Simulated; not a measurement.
Timings for B8P8H22: PBE and PBE0

B8P8H22 has 38 atoms, and is taken here with a charge of +1 and with spin multiplicity 2. A run at the PBE0-D4/def2-TZVP level (676 basis functions) finished in 16 s, on one NVIDIA H100 GPU and 2 threads of an AMD EPYC 7R13 (Zen 3). Every run below took under a minute.

Neighbour distances: B–P 1.95 to 1.99 Å, P–H 1.43 Å, B–H 1.22 to 1.23 Å. Single points, run with an electronic-structure code. Settings: def2-TZVP (676 functions); unrestricted; no search from other starts; density fitting. Hardware for each run: one NVIDIA H100 GPU and 2 threads of an AMD EPYC 7R13 (Zen 3).

Method   Energy (hartree)  Wall time  Notes
PBE-D4   −2941.44108       16 s       started from an earlier run
PBE0-D4  −2941.73984       16 s

No cost ratio is given, since the runs differ in settings.

The PBE0-D4 run was launched with:
    dft run in.yaml --threads 2 --pin off --events-out ev --progress --plain --max-ram 32768MiB --backend cuda --devices 0, --max-vram 18GiB

Each time is the wall time of a single run on a shared host, where other jobs can slow it. Other jobs may have used the GPU too. The times of the program are those of a development build of December 2026. The results hold for the settings shown, and need not be converged.
